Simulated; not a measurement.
# The cost of calculations on CH7ClSn2

CH7ClSn2 (SMILES [CH3][SnH]([Cl])[SnH3]) has 11 atoms, and is taken here as neutral and with spin multiplicity 3, which need not be its ground state. A run at the PBE0/def2-TZVPD level (258 basis functions) finished in 64 s, on 2 threads of an Arm Neoverse V1. Every run below took under five minutes.

Neighbour distances include: Sn–Sn 2.78 Å, Sn–Cl 2.38 Å, Sn–C 2.15 Å, Sn–H 1.71 to 1.72 Å. Single point, run with an electronic-structure code. Settings: def2-TZVPD (258 functions); unrestricted; core potential. PBE0 took 64 s on 2 threads of an Arm Neoverse V1. Result: energy −930.81410 hartree.

Another geometry was used too. Neighbour distances include: Sn–Sn 2.77 Å, Sn–Cl 2.30 Å, Sn–C 2.19 Å, Sn–H 1.68 to 1.74 Å. Single point, computed with an electronic-structure code. Settings: def2-SVP (119 functions); unrestricted; no search from other starts; core potential. r²SCAN-D4 took 6.3 s on 2 threads of an Arm Neoverse V1. Result: energy −930.88354 hartree.

The PBE0/def2-TZVPD run was launched with `dft run input.yaml --threads 2 --pin off --max-ram 4350MiB --events-out events.jsonl --progress --plain --runs-dir runs`.

Times are wall-clock times, each measured once on a shared host, where other jobs can slow it. The program was a development build of December 2026, and later builds may differ in speed. Unless noted, its times include a search for a lower state from other starts. The results hold for the settings shown, and need not be converged.
